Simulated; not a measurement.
C5H4OS: results and run times by method

C5H4OS (SMILES O=c1ccccs1) has 11 atoms, and is taken here as neutral and with spin multiplicity 1. A run at the CCSD(T)/def2-SVP level (122 basis functions) needed 19 s, on 2 threads of an Intel Xeon at 2.7 GHz. Every run below took under a minute.

Neighbour distances: C–S 1.73 to 1.84 Å, C–O 1.21 Å, C–C 1.36 to 1.45 Å, C–H 1.09 Å. Single points, run with an electronic-structure code. Each run used 2 threads of an Intel Xeon at 2.7 GHz.

Method   Basis                       Energy (hartree)  Correlation energy (hartree)  Wall time  Notes
MP2      def2-TZVPP (284 functions)  −665.33137        −1.18326                      13 s       11 frozen orbitals
CCSD(T)  def2-SVP (122 functions)    −664.74143        −1.03881                      19 s       11 frozen orbitals

No ratio is drawn from the two times, since the runs differ in settings.

Another geometry was used too. Neighbour distances: C–S 1.72 to 1.82 Å, C–O 1.20 Å, C–C 1.35 to 1.43 Å, C–H 1.08 Å. Single point, computed with an electronic-structure code. Settings: def2-SVP (122 functions); no search from other starts. r²SCAN-D4 took 1.8 s on 2 threads of an Intel Xeon at 2.7 GHz. Result: energy −665.84345 hartree.

The CCSD(T)/def2-SVP run was launched with:
    dft run input.yaml --threads 2 --pin off --max-ram 4350MiB --events-out events.jsonl --progress --plain --runs-dir runs

Times are wall-clock times, each measured once on a host shared with other jobs, which makes it rough. The times of the program are those of a development build of December 2026. Unless noted, its times include a search for a lower state from other starts. The results hold for the settings shown, and need not be converged.
